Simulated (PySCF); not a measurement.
# C8H10: results and run times by method

C8H10 (SMILES CC#CC#CCCC) has 18 atoms, and is taken here as neutral and with spin multiplicity 1. A TDDFT calculation at the PBE0/def2-SVPD level (240 basis functions) needed 29 s in PySCF, on 1 thread of an Intel Xeon 6975P-C (Granite Rapids). Every run below took under a minute.

Neighbour distances: C–C 1.21 to 1.53 Å, C–H 1.09 to 1.10 Å. TDDFT calculations with polarisability, computed with PySCF 2.14.0 (with in-house routines). Settings: density fitting. Each one ran with 1 thread of an Intel Xeon 6975P-C (Granite Rapids).

| Method | Basis | Lowest singlet excitation (eV) | HOMO–LUMO gap (eV) | Wall time | Notes |
| --- | --- | --- | --- | --- | --- |
| HCTH407 | IGLO-II (236 functions) | 4.72 | 4.69 | 18 s | 1 singlet and 2 triplets; continuum solvent, cyclohexane |
| PBE0 | def2-SVPD (240 functions) | 4.75 | 6.58 | 29 s | 6 singlets and 2 triplets |

No cost ratio is given, since the runs differ in settings.

Times are wall-clock times, each measured once on a shared host, where other jobs can slow it. Results belong to these settings; their convergence is not shown here.
